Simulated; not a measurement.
# CH6AlFOSn: results and run times by method

CH6AlFOSn has 11 atoms, and is taken here as neutral and with spin multiplicity 1. A run at the r²SCAN-D4/def2-SVP level (116 basis functions) finished in 2.5 s, on 2 threads of an AMD EPYC 7R43 (Zen 3).

Neighbour distances include: Al–Sn 2.91 Å, Al–F 1.66 Å, Al–O 1.65 Å, C–O 1.40 Å. Single points, computed with an electronic-structure code. Hardware for each run: 2 threads of an AMD EPYC 7R43 (Zen 3).
- r²SCAN-D4 (def2-SVP, 116 functions; no search from other starts; core potential): 2.5 s; energy −673.27094 hartree, HOMO–LUMO gap 2.06 eV
- HF (STO-3G, 57 functions): 0.83 s; energy −6415.07474 hartree

No ratio is drawn from the two times, since the runs differ in settings.

The r²SCAN-D4/def2-SVP run was launched with `dft run input.yaml --threads 2 --pin off --max-ram 4350MiB --events-out events.jsonl --progress --plain --runs-dir runs`.

Times are wall-clock times, each measured once on a host shared with other jobs, which makes it rough. The times of the program are those of a development build of December 2026. Unless noted, its times include a search for a lower state from other starts. The results hold for the settings shown, and need not be converged.
